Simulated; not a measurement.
What HF and r²SCAN cost for CAlOSi

CAlOSi has 4 atoms, and is taken here with a charge of +1 and with spin multiplicity 1. A run at the r²SCAN-D4/def2-SVP level (64 basis functions) finished in 3.3 s, on 1 thread of an AMD EPYC 7R43 (Zen 3). Every run below took under ten seconds.

Neighbour distances include: Al–Si 2.62 Å, Si–O 2.10 Å, Al–O 1.79 Å, Si–C 1.97 Å. Single points, computed with an electronic-structure code. Each one ran with 1 thread of an AMD EPYC 7R43 (Zen 3).

Method     Basis                    Energy (hartree)  Wall time  Notes
r²SCAN-D4  def2-SVP (64 functions)  −644.42993        3.3 s      no search from other starts
HF         STO-3G (28 functions)    −635.55373        0.26 s

No cost ratio is given, since the runs differ in settings.

The r²SCAN-D4/def2-SVP run was launched with:
    dft run input.yaml --threads 1 --pin off --max-ram 2610MiB --events-out events.jsonl --progress --plain --runs-dir runs

Each time is the wall time of a single run on a host shared with other jobs, which makes it rough. The times of the program are those of a development build of December 2026. Unless noted, its times include a search for a lower state from other starts. The results hold for the settings shown, and need not be converged.
